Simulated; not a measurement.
# What PBE and PBE0 cost for MoSi4H12O4

MoSi4H12O4 has 21 atoms, and is taken here with a charge of +1 and with spin multiplicity 4, which need not be its ground state. A run at the PBE0-D4/def2-TZVP level (384 basis functions) took 62 s, on 4 threads of an Arm Neoverse V1. Every run below took under five minutes.

Neighbour distances: Mo–Si 3.30 to 3.31 Å, Mo–O 1.88 to 1.95 Å, Si–O 1.68 to 1.71 Å, Si–H 1.50 to 1.51 Å. Single points, run with an electronic-structure code. Settings: def2-TZVP (384 functions); unrestricted; no search from other starts; core potential. Each one ran with 4 threads of an Arm Neoverse V1.
- PBE-D4 (started from an earlier run): 32 s; energy −1533.49258 hartree
- r²SCAN-D4 (started from an earlier run): 59 s; energy −1534.16935 hartree
- PBE0-D4: 62 s; energy −1533.53354 hartree

No ratio to PBE-D4 is drawn for r²SCAN-D4 or PBE0-D4, because of different settings or a start from an earlier run.

The PBE0-D4 run was launched with `dft run in.yaml --threads 4 --pin off --events-out ev --progress --plain --max-ram 6963MiB`.

Each time is the wall time of a single run on a host shared with other jobs, which makes it rough. The program was a development build of December 2026, and later builds may differ in speed. The results hold for the settings shown, and need not be converged.
